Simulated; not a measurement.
# What r²SCAN and PBE0 cost for BSi2H2ClF2

BSi2H2ClF2 has 8 atoms, and is taken here as neutral and with spin multiplicity 3, which need not be its ground state. A run at the PBE0/def2-SVPD level (157 basis functions) took 6.3 s, on 2 threads of an Intel Xeon 6975P-C (Granite Rapids). Every run below took under ten seconds.

Neighbour distances include: Si–Cl 2.06 Å, Si–F 1.61 Å, B–Si 1.85 Å, Si–H 1.49 Å. Single point, run with an electronic-structure code. Settings: def2-SVPD (157 functions); unrestricted. PBE0 took 6.3 s on 2 threads of an Intel Xeon 6975P-C (Granite Rapids). Result: energy −1263.85708 hartree.

Another geometry was used too. Neighbour distances include: Si–Cl 2.06 Å, Si–F 1.62 Å, B–Si 1.84 to 1.87 Å, Si–H 1.47 Å. Single point, computed with an electronic-structure code. Settings: def2-SVP (106 functions); unrestricted; no search from other starts. r²SCAN-D4 took 2.1 s on 2 threads of an Intel Xeon 6975P-C (Granite Rapids). Result: energy −1264.27227 hartree.

The PBE0/def2-SVPD run was launched with `dft run input.yaml --threads 2 --pin off --max-ram 4350MiB --events-out events.jsonl --progress --plain --runs-dir runs`.

Each time is the wall time of a single run on a shared host, where other jobs can slow it. The program was a development build of December 2026, and later builds may differ in speed. Unless noted, its times include a search for a lower state from other starts. Results belong to these settings; their convergence is not shown here.
